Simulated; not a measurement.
C3H8OSi at 2 levels of theory: results, times and hardware

C3H8OSi has 13 atoms, and is taken here with a charge of +1 and with spin multiplicity 2. A run at the r²SCANh/def2-TZVP level (209 basis functions) finished in 11 s, on 4 threads of an Arm Neoverse V2. Every run below took under a minute.

Neighbour distances include: Si–C 1.85 Å, C–O 1.36 Å, C–C 1.33 to 1.50 Å, Si–H 1.49 Å. Single point, computed with an electronic-structure code. Settings: def2-mTZVP (127 functions); unrestricted. B97 took 4.1 s on 4 threads of an Arm Neoverse V2. Result: energy −483.46333 hartree.

Another geometry was used too. Neighbour distances include: Si–C 1.78 Å, C–O 1.30 Å, C–C 1.28 to 1.44 Å, Si–H 1.43 Å. The geometry need not be a minimum. Single point with forces, computed with an electronic-structure code. Settings: def2-TZVP (209 functions); unrestricted. r²SCANh took 11 s on 4 threads of an Arm Neoverse V2. Result: energy −483.41895 hartree.

The r²SCANh/def2-TZVP run was launched with:
    dft run in.yaml --threads 4 --pin off --events-out ev --progress --plain --max-ram 10444MiB

Each time is the wall time of a single run on a shared host, where other jobs can slow it. The times of the program are those of a development build of December 2026. Unless noted, its times include a search for a lower state from other starts. Results belong to these settings; their convergence is not shown here.
